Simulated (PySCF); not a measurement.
How long does PBE0 take for C5H5F3?

C5H5F3 (SMILES CC1(C(F)(F)F)C=C1) has 13 atoms, and is taken here as neutral and with spin multiplicity 1. An NMR calculation at the PBE0/pcSseg-1 level (161 basis functions) finished in 18 s in PySCF, on 1 thread of an Arm Neoverse V2.

Neighbour distances: C–F 1.34 to 1.35 Å, C–C 1.30 to 1.52 Å, C–H 1.06 to 1.09 Å. NMR calculations with field gradients, run with PySCF 2.14.0 (with in-house routines). Settings: density fitting. Each one ran with 1 thread of an Arm Neoverse V2.

Method  Basis                     Mean C shielding (ppm)  Mean H shielding (ppm)  HOMO–LUMO gap (eV)  Wall time
KT2     pcseg-1 (137 functions)   111.0                   28.02                   5.31                19 s
PBE0    pcSseg-1 (161 functions)  101.1                   27.92                   7.55                18 s

No cost ratio is given, since the runs differ in settings.

Each time is the wall time of a single run on a shared host, where other jobs can slow it. The results hold for the settings shown, and need not be converged.
